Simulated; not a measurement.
# How long does HSE06 take for CuIn15HO24?

The system is a supercell of composition CuIn15HO24 with a charge of −1 per cell. A run at the HSE06 level (41 atoms, 1×1×1 shifted k mesh) took 63 s, on 8 threads of an Arm Neoverse V2, building on an earlier run. Every run below took under five minutes.

Cell: 41 atoms, edges of 8.910 Å, angles of 109.5°, 13.28 Å³ per atom. Single points with forces, computed with an electronic-structure code. Settings: a 1×1×1 shifted k mesh; no spin polarisation. Each run used 8 threads of an Arm Neoverse V2.

| Method | Basis | Gap (eV) | Largest force (eV/Å) | Wall time | Notes |
| --- | --- | --- | --- | --- | --- |
| PBE | PAW (an earlier set), 550 eV | 0.86 | 0.009 | 6.8 s |  |
| r²SCAN | PAW (an earlier set), 500 eV | 0.96 | 0.408 | 9.3 s |  |
| HSE06 | PAW (an earlier set), 420 eV | 2.04 | 0.712 | 63 s | started from an earlier run; also populations and analysis of states |

No ratio to PBE is drawn for r²SCAN or HSE06, since the runs differ in settings. At one k point in this cell, the results of HSE06 may be off.

The HSE06 run was launched with `dft run input.yaml --threads 8 --pin off --max-ram 19783MiB --backend cpu --events-out ev --progress --plain --runs-dir out`.

Times are wall-clock times, each measured once on a host shared with other jobs, which makes it rough. The program was a development build of December 2026, and later builds may differ in speed. Gaps lie between the cell's highest filled and lowest empty level on the k mesh. The 1×1×1 mesh is coarse, and a denser one would cost more. The results hold for the settings shown, and need not be converged.
